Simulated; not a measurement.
How long does CCSD(T) take for NaBH2O?

NaBH2O has 5 atoms, and is taken here as neutral and with spin multiplicity 1. A run at the CCSD(T)/def2-TZVPP level (122 basis functions) needed 8.5 s, on 2 threads of an Arm Neoverse V2. Every run below took under ten seconds.

Neighbour distances include: Na–O 2.08 Å, Na–B 2.49 Å, B–O 1.29 Å, Na–H 2.20 Å. Single points, run with an electronic-structure code. Settings: def2-TZVPP (122 functions). Hardware for each run: 2 threads of an Arm Neoverse V2.

Method     Energy (hartree)  Correlation energy (hartree)  HOMO–LUMO gap (eV)  Wall time  Notes
PBE-D4     −263.42940        –                             –                   0.95 s
r²SCAN-D4  −263.58641        –                             –                   1.8 s
B3LYP-D4   −263.69678        –                             –                   1.2 s
PBE0-D4    −263.44879        –                             4.24                1.1 s
ωB97M-V    −263.61777        –                             –                   4.7 s
CCSD(T)    −263.22267        −0.55845                      –                   8.5 s      3 frozen orbitals

With matching settings and hardware, ωB97M-V took about 2.7 times as long as r²SCAN-D4, and CCSD(T) about 4.9 times.

The CCSD(T) run was launched with:
    dft run in.yaml --threads 2 --pin off --events-out ev --progress --plain --max-ram 4352MiB

Times are wall-clock times, each measured once on a shared host, where other jobs can slow it. The times of the program are those of a development build of December 2026. Unless noted, its times include a search for a lower state from other starts. Results belong to these settings; their convergence is not shown here.
